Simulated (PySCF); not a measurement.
# PrNH6O3 at 2 levels of theory: results, times and hardware

PrNH6O3 has 11 atoms, and is taken here as neutral and with spin multiplicity 1. A run at the CAM-B3LYP level (119 basis functions) took 6.2 s in PySCF, on 2 threads of an AMD EPYC 9R45 (Zen 5), building on an earlier run.

Neighbour distances: Pr–O 2.16 Å, Pr–N 2.66 Å, O–H 0.96 Å, N–H 1.02 Å. Single points with forces, computed with PySCF 2.14.0. Settings: Pr lcecp-1-SVP with ECP48, O def2-SVP, H def2-SVP, N def2-SVP (119 functions); density fitting; 2 f electrons in the core, outside the multiplicity; started from an earlier run. Each run used 2 threads of an AMD EPYC 9R45 (Zen 5).

| Method | Energy (hartree) | HOMO–LUMO gap (eV) | Dipole (D) | Wall time |
| --- | --- | --- | --- | --- |
| BLYP | −316.80646 | 4.12 | 4.19 | 5.5 s |
| CAM-B3LYP | −316.76802 | 8.65 | 4.26 | 6.2 s |

No ratio is drawn from the two times, because of a start from an earlier run.

The CAM-B3LYP run was launched with `OMP_NUM_THREADS=2 python run.py`.

Each time is the wall time of a single run on a shared host, where other jobs can slow it. The results hold for the settings shown, and need not be converged.
